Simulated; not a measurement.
# C6H7OS: results and run times by method

C6H7OS (SMILES COc1ccc[s+]c1) has 15 atoms, and is taken here with a charge of +1 and with spin multiplicity 1. A run at the r²SCAN-D4/def2-SVP level (151 basis functions) took 2.9 s, on 2 threads of an Intel Xeon at 2.7 GHz. Every run below took under ten seconds.

Neighbour distances: C–S 1.67 to 1.69 Å, C–O 1.32 to 1.42 Å, C–C 1.38 to 1.41 Å, C–H 1.08 to 1.09 Å. Single points, run with an electronic-structure code. Hardware for each run: 2 threads of an Intel Xeon at 2.7 GHz.
- r²SCAN-D4 (def2-SVP, 151 functions; no search from other starts): 2.9 s; energy −705.43395 hartree
- HF (STO-3G, 51 functions): 0.44 s; energy −695.32287 hartree

No ratio is drawn from the two times, since the runs differ in settings.

The r²SCAN-D4/def2-SVP run was launched with `dft run input.yaml --threads 2 --pin off --max-ram 5220MiB --events-out events.jsonl --progress --plain --runs-dir runs`.

Each time is the wall time of a single run on a host shared with other jobs, which makes it rough. The times of the program are those of a development build of December 2026. Unless noted, its times include a search for a lower state from other starts. The results hold for the settings shown, and need not be converged.
